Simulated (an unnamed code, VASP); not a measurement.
# TaMo9: results and run times by method

The system is a slab of composition TaMo9. A relaxation of the atoms at the r²SCAN level (10 atoms, 12×8×1 k mesh) took 3.2 min in the unnamed code, on 4 threads of an Intel Xeon Platinum 8375C (Ice Lake).

Starting cell: 10 atoms, edges of 3.151, 4.456 and 20.912 Å, angles of 90°. Relaxation of the atoms, computed with the unnamed code. Settings: plane waves to 500 eV with PAW (an earlier set); a 12×8×1 k mesh; no spin polarisation. r²SCAN took 3.2 min on 4 threads of an Intel Xeon Platinum 8375C (Ice Lake). Result: no gap.

Another structure of this composition: 10 atoms, edges of 3.160, 4.469 and 20.939 Å, angles of 90°. Single point with forces and stress, run with VASP 6.6.1. Settings: plane waves to 400 eV with PAW (Mo_sv, Ta_pv); a 12×8×1 k mesh; no spin polarisation; PBE. Result: no gap, largest force 0.035 eV/Å.

The r²SCAN run was launched with `dft run input.yaml --threads 4 --pin off --max-ram 10240MiB --backend cpu --events-out ev --progress --plain --runs-dir out`.

Times are wall-clock times, each measured once on a shared host, where other jobs can slow it. The unnamed code was a development build of December 2026, and later builds may differ in speed. The results hold for the settings shown, and need not be converged.
